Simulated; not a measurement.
The cost of calculations on Si3H7O

Si3H7O (SMILES [SiH3]O[SiH][SiH3]) has 11 atoms, and is taken here as neutral and with spin multiplicity 2. A run at the CCSD(T)/def2-TZVPP level (255 basis functions) needed 14 min, on 4 threads of an AMD EPYC 7B13 (Zen 3).

Neighbour distances: Si–Si 2.34 Å, Si–O 1.64 Å, Si–H 1.48 to 1.49 Å. Single points, computed with an electronic-structure code. Settings: unrestricted. Each run used 4 threads of an AMD EPYC 7B13 (Zen 3).

Method      Basis                       Energy (hartree)  Correlation energy (hartree)  Dipole (D)  Wall time  Notes
LDA         def2-TZVPP (255 functions)  −943.91107        –                             –           1.8 s
BLYP-D4     def2-TZVPP (255 functions)  −947.98366        –                             –           3.2 s
B97M-V      def2-TZVPP (255 functions)  −947.74997        –                             –           9.5 s
r²SCAN-D4   def2-TZVPP (255 functions)  −947.87991        –                             0.34        6.5 s      also forces
HSE06-D4    def2-TZVPP (255 functions)  −947.52463        –                             –           6.0 s
PBE0-D4     def2-TZVPP (255 functions)  −947.54906        –                             –           5.5 s
r²SCAN0-D4  def2-TZVPP (255 functions)  −947.85961        –                             –           8.5 s
PBE-QIDH    def2-TZVPP (255 functions)  −947.27606        –                             –           7.0 s      16 frozen orbitals
MP2         def2-QZVPP (477 functions)  −946.51539        −0.63332                      –           24 s       16 frozen orbitals
RPA@PBE     def2-TZVPP (255 functions)  −946.86976        −1.08687                      –           5.5 s      16 frozen orbitals
CCSD(T)     def2-TZVPP (255 functions)  −946.52064        −0.67035                      –           14 min     16 frozen orbitals

No ratio to LDA/def2-TZVPP is drawn for the higher levels, because of different settings or searches for a lower state.

The CCSD(T)/def2-TZVPP run was launched with:
    dft run in.yaml --threads 4 --pin off --events-out ev --progress --plain --max-ram 10444MiB

Times are wall-clock times, each measured once on a shared host, where other jobs can slow it. The times of the program are those of a development build of December 2026. Unless noted, its times include a search for a lower state from other starts. The results hold for the settings shown, and need not be converged.
